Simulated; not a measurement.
# How long does r²SCAN take for CH2BF?

CH2BF (SMILES B#C.F) has 5 atoms, and is taken here as neutral and with spin multiplicity 1. A run at the r²SCAN-D4/def2-SVP level (52 basis functions) needed 1.7 s, on 1 thread of an Intel Xeon at 2.5 GHz (Skylake/Cascade Lake).

Neighbour distances: B–C 1.31 Å, F–H 0.98 Å, C–H 1.06 Å. No bond of normal length joins CHB and HF, which come within 1.65 Å. Single points, run with an electronic-structure code. Hardware for each run: 1 thread of an Intel Xeon at 2.5 GHz (Skylake/Cascade Lake).

| Method | Basis | Energy (hartree) | Wall time | Notes |
| --- | --- | --- | --- | --- |
| r²SCAN-D4 | def2-SVP (52 functions) | −163.50350 | 1.7 s | no search from other starts |
| HF | STO-3G (17 functions) | −160.57408 | 0.16 s |  |

No cost ratio is given, since the runs differ in settings.

The r²SCAN-D4/def2-SVP run was launched with `dft run input.yaml --threads 1 --pin off --max-ram 2610MiB --events-out events.jsonl --progress --plain --runs-dir runs`.

Each time is the wall time of a single run on a host shared with other jobs, which makes it rough. The times of the program are those of a development build of December 2026. Unless noted, its times include a search for a lower state from other starts. The results hold for the settings shown, and need not be converged.
